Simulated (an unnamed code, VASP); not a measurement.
# In3Ga5Sb5As3: results and run times by method

The system is an interface cell of composition In3Ga5Sb5As3. A run at the HSE06 level (16 atoms, 4×4×1 k mesh) finished in 62 s in the unnamed code, on one NVIDIA H100 GPU and 4 threads of an AMD EPYC 7R13 (Zen 3).

Cell: 16 atoms, edges of 4.304, 4.304 and 24.466 Å, angles of 90°. Single points with forces, populations and analysis of states, computed with the unnamed code. Settings: a 4×4×1 k mesh; no spin polarisation. Each one ran with one NVIDIA H100 GPU and 4 threads of an AMD EPYC 7R13 (Zen 3).
- r²SCAN (plane waves to 500 eV with PAW): 14 s; gap 0.10 eV, largest force 0.059 eV/Å
- HSE06 (plane waves to 420 eV with PAW): 62 s; gap 0.42 eV, largest force 0.090 eV/Å

No ratio is drawn from the two times, since the runs differ in settings.

The cell is the same as above. Single points with forces and stress, computed with VASP 6.6.1. Settings: no spin polarisation.
- PBEsol (plane waves to 400 eV with PAW (As, Ga_d, In_d, Sb); 6×6×1 mesh): gap 0.09 eV, largest force 0.012 eV/Å
- r²SCAN (plane waves to 440 eV with PAW (As, Ga_d, In_d, Sb); 4×4×1 mesh): gap 0.10 eV, largest force 0.027 eV/Å

The HSE06 run was launched with `dft run in.yaml --threads 4 --pin off --max-ram 61750MiB --runs-dir r --events-out ev --progress --plain --backend cuda --devices 0, --max-vram 37GiB`.

Times are wall-clock times, each measured once on a host shared with other jobs, which makes it rough. Other jobs may have used the GPU too. The unnamed code was a development build of December 2026, and later builds may differ in speed. Gaps lie between the cell's highest filled and lowest empty level on the k mesh. Results belong to these settings; their convergence is not shown here.
